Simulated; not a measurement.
# Si12C12H at 2 levels of theory: results, times and hardware

The system is a supercell of composition Si12C12H with a charge of +1 per cell. A run at the HSE06 level (25 atoms, 1×1×1 shifted k mesh) took 22 s, on one NVIDIA H100 GPU and 4 threads of an AMD EPYC 7R13 (Zen 3).

Cell: 25 atoms, edges of 6.162, 6.162 and 9.242 Å, angles of 60°, 9.92 Å³ per atom. Single points with forces, populations and analysis of states, run with an electronic-structure code. Settings: a 1×1×1 shifted k mesh; no spin polarisation; symmetry off.

| Method | Basis | Gap (eV) | Largest force (eV/Å) | Wall time | Hardware |
| --- | --- | --- | --- | --- | --- |
| r²SCAN | PAW, 500 eV | 2.56 | 0.545 | 4.9 s | 4 threads, AMD EPYC 7R13 (Zen 3) |
| HSE06 | PAW, 420 eV | – | 0.441 | 22 s | 1 × NVIDIA H100 + 4 threads, AMD EPYC 7R13 (Zen 3) |

No ratio is drawn from the two times, since the runs differ in hardware and settings. At one k point in this cell, the results of HSE06 may be off.

The HSE06 run was launched with `dft run in.yaml --threads 4 --pin off --max-ram 61750MiB --runs-dir r --events-out ev --progress --plain --backend cuda --devices 0, --max-vram 37GiB`.

Times are wall-clock times, each measured once on a shared host, where other jobs can slow it. Other jobs may have used the GPU too. The times of the program are those of a development build of December 2026. Gaps lie between the cell's highest filled and lowest empty level on the k mesh. The 1×1×1 mesh is coarse, and a denser one would cost more. Results belong to these settings; their convergence is not shown here.
